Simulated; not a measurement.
Timings for In10P10: PBE, RPA@PBE and more

In10P10 has 20 atoms, and is taken here as neutral and with spin multiplicity 1. A run at the RPA@PBE/def2-SVP level (440 basis functions) needed 15 s, on one NVIDIA H100 GPU and 2 threads of an AMD EPYC 7R13 (Zen 3), building on an earlier run. Every run below took under a minute.

Neighbour distances: In–In 3.07 to 3.47 Å, In–P 2.43 to 3.09 Å, P–P 2.18 to 2.24 Å. Single points, run with an electronic-structure code. Settings: no search from other starts; core potential; started from an earlier run. Each one ran with one NVIDIA H100 GPU and 2 threads of an AMD EPYC 7R13 (Zen 3).

Method     Basis                      Energy (hartree)  Correlation energy (hartree)  HOMO–LUMO gap (eV)  Wall time  Notes
PBE-D4     def2-TZVP (870 functions)  −5314.20635       –                             0.67                9.0 s      density fitting
r²SCAN-D4  def2-SVP (440 functions)   −5314.88522       –                             0.74                7.5 s      density fitting
HSE06-D4   def2-SVP (440 functions)   −5313.12212       –                             1.05                9.0 s      density fitting
PBE0-D4    def2-TZVP (870 functions)  −5314.40508       –                             1.74                8.5 s      density fitting
MP2        def2-SVP (440 functions)   −5300.83969       −2.10320                      –                   13 s       90 frozen orbitals
RPA@PBE    def2-SVP (440 functions)   −5301.80733       −3.36923                      –                   15 s       90 frozen orbitals

No ratio to PBE-D4/def2-TZVP is drawn for the higher levels, because of different settings or a start from an earlier run.

The RPA@PBE/def2-SVP run was launched with:
    dft run in.yaml --threads 2 --pin off --events-out ev --progress --plain --max-ram 31744MiB --backend cuda --devices 0, --max-vram 18GiB

Each time is the wall time of a single run on a host shared with other jobs, which makes it rough. Other jobs may have used the GPU too. The program was a development build of December 2026, and later builds may differ in speed. The results hold for the settings shown, and need not be converged.
